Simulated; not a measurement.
# The cost of calculations on HSeO

HSeO (SMILES O[Se]) has 3 atoms, and is taken here as neutral and with spin multiplicity 2. A geometry optimisation at the B3LYP-D4/def2-TZVP level (85 basis functions) needed 20 s, on 1 thread of an Arm Neoverse V2. Every run below took under a minute.

Neighbour distances at the start: Se–O 1.81 Å, O–H 0.98 Å. Geometry optimisations, computed with an electronic-structure code. Settings: def2-TZVP (85 functions); unrestricted. Hardware for each run: 1 thread of an Arm Neoverse V2.

| Method | Energy (hartree) | Dipole (D) | Wall time |
| --- | --- | --- | --- |
| LDA | −2473.40292 | 1.63 | 9.1 s |
| B3LYP-D4 | −2477.40658 | 1.54 | 20 s |

No ratio is drawn from the two times, because of possibly different numbers of steps.

The B3LYP-D4 run was launched with `dft run input.yaml --threads 1 --pin off --max-ram 2560MiB --backend cpu --events-out ev --progress --plain --runs-dir out`.

Each time is the wall time of a single run on a host shared with other jobs, which makes it rough. The program was a development build of December 2026, and later builds may differ in speed. Unless noted, its times include a search for a lower state from other starts. The results hold for the settings shown, and need not be converged.
